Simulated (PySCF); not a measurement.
# What OPBE and PBE0 cost for C6H8Cl2

C6H8Cl2 (SMILES C=CC(=CC)C(Cl)Cl) has 16 atoms, and is taken here as neutral and with spin multiplicity 1. A TDDFT calculation at the PBE0/def2-SVPD level (238 basis functions) needed 49 s in PySCF, on 1 thread of an Arm Neoverse V2. Every run below took under a minute.

Neighbour distances: C–Cl 1.78 to 1.79 Å, C–C 1.33 to 1.50 Å, C–H 1.08 to 1.09 Å. TDDFT calculations with polarisability, computed with PySCF 2.14.0 (with in-house routines). Settings: density fitting.
- OPBE (pcSseg-1, 190 functions; 6 singlets and 2 triplets; Tamm–Dancoff; continuum solvent, acetonitrile): 20 s on 1 thread of an Arm Neoverse V1; lowest singlet excitation 4.78 eV, HOMO–LUMO gap 3.74 eV
- PBE0 (def2-SVPD, 238 functions; 6 singlets and 2 triplets): 49 s on 1 thread of an Arm Neoverse V2; lowest singlet excitation 5.22 eV, HOMO–LUMO gap 5.55 eV

No ratio is drawn from the two times, since the runs differ in hardware and settings.

Times are wall-clock times, each measured once on a shared host, where other jobs can slow it. The results hold for the settings shown, and need not be converged.
